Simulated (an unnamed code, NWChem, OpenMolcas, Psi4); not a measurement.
# CH4BFOSi: results and run times by method

CH4BFOSi (SMILES O=CB[SiH2]F) has 9 atoms, and is taken here as neutral and with spin multiplicity 1. A run at the CCSD(T)/def2-SVP level (94 basis functions) took 33 s in the unnamed code, on 1 thread of an Arm Neoverse V2.

Neighbour distances include: Si–F 1.61 Å, B–Si 2.00 Å, C–O 1.23 Å, B–C 1.52 Å. Single points, run with the unnamed code.

| Method | Basis | Energy (hartree) | Correlation energy (hartree) | HOMO–LUMO gap (eV) | Wall time | Hardware | Notes |
| --- | --- | --- | --- | --- | --- | --- | --- |
| BLYP | def2-SVP (94 functions) | −529.58573 | – | 3.84 | 6.6 s | 1 thread, Arm Neoverse V2 |  |
| PBE | def2-SVP (94 functions) | −529.22388 | – | 3.80 | 6.6 s | 1 thread, Arm Neoverse V2 |  |
| r²SCAN | def2-SVP (94 functions) | −529.49247 | – | 4.28 | 13 s | 1 thread, Arm Neoverse V2 |  |
| HF | def2-SVP (94 functions) | −527.83180 | – | 13.78 | 2.7 s | 1 thread, Arm Neoverse V2 |  |
| B3LYP | def2-SVP (94 functions) | −529.66602 | – | 5.87 | 8.4 s | 1 thread, Arm Neoverse V2 |  |
| HSE06 | def2-SVP (94 functions) | −529.24042 | – | 5.54 | 9.0 s | 1 thread, Arm Neoverse V2 |  |
| ωB97M-V | def2-SVP (94 functions) | −529.53512 | – | 10.96 | 86 s | 1 thread, Arm Neoverse V2 |  |
| PBE-QIDH | def2-SVP (94 functions) | −529.06961 | – | – | 12 s | 1 thread, Arm Neoverse V2 | 9 frozen orbitals |
| MP2 | def2-SVP (94 functions) | −528.50677 | −0.67497 | – | 3.6 s | 1 thread, Arm Neoverse V2 | 9 frozen orbitals |
| RPA@PBE | def2-SVP (94 functions) | −528.86737 | −1.09254 | – | 13 s | 1 thread, Arm Neoverse V2 | 9 frozen orbitals |
| CCSD(T) | def2-SVP (94 functions) | −528.56749 | −0.73569 | – | 33 s | 1 thread, Arm Neoverse V2 | 9 frozen orbitals |
| CCSDT(Q) | STO-3G (33 functions) | −521.79805 | −0.26721 | – | 5.7 s | 1 thread, Arm Neoverse V1 | 9 frozen orbitals; density fitting |

With matching settings and hardware, PBE-QIDH/def2-SVP took about 1.9 times as long as PBE/def2-SVP, MP2/def2-SVP about 0.55 times and RPA@PBE/def2-SVP about 1.9 times. A ratio under one can come from fewer iterations or a quieter host. No ratio to PBE/def2-SVP is drawn for CCSD(T)/def2-SVP or CCSDT(Q)/STO-3G, since the runs differ in hardware or settings. MP2/def2-SVP gives 92 % of the correlation energy of CCSD(T)/def2-SVP.

The geometry is the same as above. Single points, run with Psi4 1.11.

| Method | Basis | Energy (hartree) | Correlation energy (hartree) | HOMO–LUMO gap (eV) | Dipole (D) | Hardware | Notes |
| --- | --- | --- | --- | --- | --- | --- | --- |
| HF | def2-SVP (94 functions) | −527.83180 | – | 13.78 | 2.83 | 1 thread, AMD EPYC 7571 | also forces |
| CAM-B3LYP | def2-SVP (94 functions) | −529.55503 | – | 9.03 | 2.27 | 1 thread, AMD EPYC 7R43 (Zen 3) | density fitting |
| DSD-PBEP86 | def2-SVP (94 functions) | −528.89703 | – | – | – | 1 thread, Intel Xeon Platinum 8488C (Sapphire Rapids) | 9 frozen orbitals; density fitting for correlation |
| MP2 | def2-TZVP (185 functions) | −529.07613 | −0.84330 | – | – | 1 thread, Intel Xeon Platinum 8259CL (Cascade Lake) | 9 frozen orbitals; density fitting; density fitting for correlation |
| MP3 | def2-SVP (94 functions) | −528.52889 | −0.69709 | – | – | 1 thread, Intel Xeon Platinum 8488C (Sapphire Rapids) | 9 frozen orbitals |
| CCSD(T) | def2-SVP (94 functions) | −528.56749 | −0.73569 | – | – | 1 thread, Intel Xeon Platinum 8259CL (Cascade Lake) | 9 frozen orbitals |

No ratio to HF/def2-SVP is drawn for the higher levels, since the runs differ in hardware and settings.

The geometry is the same as above. Single points, run with OpenMolcas 26.06. Settings: def2-SVP (94 functions). Each run used 1 thread of an AMD EPYC 9R14 (Zen 4).

| Method | Energy (hartree) | Correlation energy (hartree) | HOMO–LUMO gap (eV) | Dipole (D) | Notes |
| --- | --- | --- | --- | --- | --- |
| PBE | −529.22388 | – | 3.80 | 1.99 | also forces |
| r²SCAN | −529.49248 | – | 4.28 | 2.13 | also forces |
| HF | −527.83180 | – | 13.78 | 2.83 | also forces |
| B3LYP | −529.66602 | – | 5.87 | 2.19 | also forces |
| B2PLYP | −529.30082 | – | – | – | 9 frozen orbitals |
| MP2 | −528.50677 | −0.67497 | – | – | 9 frozen orbitals |
| CCSD(T) | −528.56749 | −0.73569 | – | – | 9 frozen orbitals |

MP2 gives 92 % of the correlation energy of CCSD(T).

The geometry is the same as above. Single points, run with NWChem 7.3.0. Settings: def2-SVP (94 functions). Each one ran with 1 thread of an Intel Xeon Platinum 8259CL (Cascade Lake).

| Method | Energy (hartree) | Correlation energy (hartree) | HOMO–LUMO gap (eV) | Dipole (D) | Notes |
| --- | --- | --- | --- | --- | --- |
| SVWN5 | −526.65821 | – | 3.68 | 2.00 | also forces |
| HF | −527.83180 | – | 13.78 | 2.83 | also forces |
| PBE0 | −529.25816 | – | 6.34 | 2.22 | also forces |
| MP2 | −528.50677 | −0.67497 | – | – | 9 frozen orbitals; also forces |
| CCSD(T) | −528.56749 | −0.73569 | – | – | 9 frozen orbitals |

MP2 gives 92 % of the correlation energy of CCSD(T).

The CCSD(T)/def2-SVP (unnamed code) run was launched with `dft run molecule.yaml --threads 1 --pin off --max-ram 3480MiB --events-out events.jsonl --progress --plain --runs-dir runs`.

Each time is the wall time of a single run on a host shared with other jobs, which makes it rough. The unnamed code was a development build of December 2026, and later builds may differ in speed. Unless noted, its times include a search for a lower state from other starts. The results hold for the settings shown, and need not be converged.
